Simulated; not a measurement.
# Timings for C2H5AlBrN: PBE, HSE06 and more

C2H5AlBrN has 10 atoms, and is taken here with a charge of +1 and with spin multiplicity 2. A run at the HSE06-D3(BJ)-ATM/def2-SVPD level (165 basis functions) needed 19 s, on 4 threads of an Arm Neoverse V1.

Neighbour distances include: Al–Br 2.23 Å, Al–N 1.71 Å, Al–C 1.92 Å, C–N 1.52 Å. Single points, run with an electronic-structure code. Each run used 4 threads of an Arm Neoverse V1.

| Method | Basis | Energy (hartree) | Wall time | Notes |
| --- | --- | --- | --- | --- |
| LDA | STO-3G (47 functions) | −2911.58550 | 1.1 s | unrestricted; also forces |
| PBE | 6-31G* (102 functions) | −2949.26221 | 8.5 s | restricted open-shell |

No cost ratio is given, since the runs differ in settings.

Another geometry was used too. Neighbour distances include: Al–Br 2.34 Å, Al–N 1.80 Å, Al–C 2.01 Å, C–N 1.59 Å. The geometry need not be a minimum. Single point with forces, run with an electronic-structure code. Settings: def2-SVPD (165 functions); restricted open-shell. HSE06-D3(BJ)-ATM took 19 s on 4 threads of an Arm Neoverse V1. Result: energy −2949.20899 hartree.

The HSE06-D3(BJ)-ATM/def2-SVPD run was launched with `dft run in.yaml --threads 4 --pin off --events-out ev --progress --plain --max-ram 10444MiB`.

Each time is the wall time of a single run on a shared host, where other jobs can slow it. The times of the program are those of a development build of December 2026. Unless noted, its times include a search for a lower state from other starts. The results hold for the settings shown, and need not be converged.
